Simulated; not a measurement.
# Timings for BSiHF: HF and r²SCAN

BSiHF (SMILES [B+]=[SiH]F) has 4 atoms, and is taken here with a charge of +1 and with spin multiplicity 1. A run at the r²SCAN-D4/def2-SVP level (51 basis functions) needed 2.7 s, on 1 thread of an AMD EPYC (Zen 3).

Neighbour distances: Si–F 1.58 Å, B–Si 1.93 Å, Si–H 1.46 Å. Single points, run with an electronic-structure code. Hardware for each run: 1 thread of an AMD EPYC (Zen 3).

| Method | Basis | Energy (hartree) | HOMO–LUMO gap (eV) | Wall time | Notes |
| --- | --- | --- | --- | --- | --- |
| r²SCAN-D4 | def2-SVP (51 functions) | −414.01164 | 0.01 | 2.7 s | no search from other starts |
| HF | STO-3G (20 functions) | −408.18392 | – | 0.36 s |  |

No ratio is drawn from the two times, since the runs differ in settings.

The r²SCAN-D4/def2-SVP run was launched with `dft run input.yaml --threads 1 --pin off --max-ram 2610MiB --events-out events.jsonl --progress --plain --runs-dir runs`.

Each time is the wall time of a single run on a host shared with other jobs, which makes it rough. The program was a development build of December 2026, and later builds may differ in speed. Unless noted, its times include a search for a lower state from other starts. Results belong to these settings; their convergence is not shown here.
